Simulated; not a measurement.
# The cost of calculations on B16N16H36

B16N16H36 has 68 atoms, and is taken here as neutral and with spin multiplicity 3, which need not be its ground state. A run at the PBE0-D4/def2-SVP level (628 basis functions) needed 19 s, on one NVIDIA H100 GPU and 2 threads of an AMD EPYC 7R13 (Zen 3). Every run below took under a minute.

Neighbour distances: B–N 1.56 to 1.64 Å, N–H 1.02 to 1.03 Å, B–H 1.22 to 1.23 Å. Single points, computed with an electronic-structure code. Settings: def2-SVP (628 functions); unrestricted; no search from other starts; density fitting. Each one ran with one NVIDIA H100 GPU and 2 threads of an AMD EPYC 7R13 (Zen 3).
- PBE-D4 (started from an earlier run): 14 s; energy −1293.83784 hartree
- PBE0-D4: 19 s; energy −1294.00362 hartree

No ratio is drawn from the two times, since the runs differ in settings.

The PBE0-D4 run was launched with `dft run in.yaml --threads 2 --pin off --events-out ev --progress --plain --max-ram 32768MiB --backend cuda --devices 0, --max-vram 18GiB`.

Times are wall-clock times, each measured once on a shared host, where other jobs can slow it. Other jobs may have used the GPU too. The times of the program are those of a development build of December 2026. The results hold for the settings shown, and need not be converged.
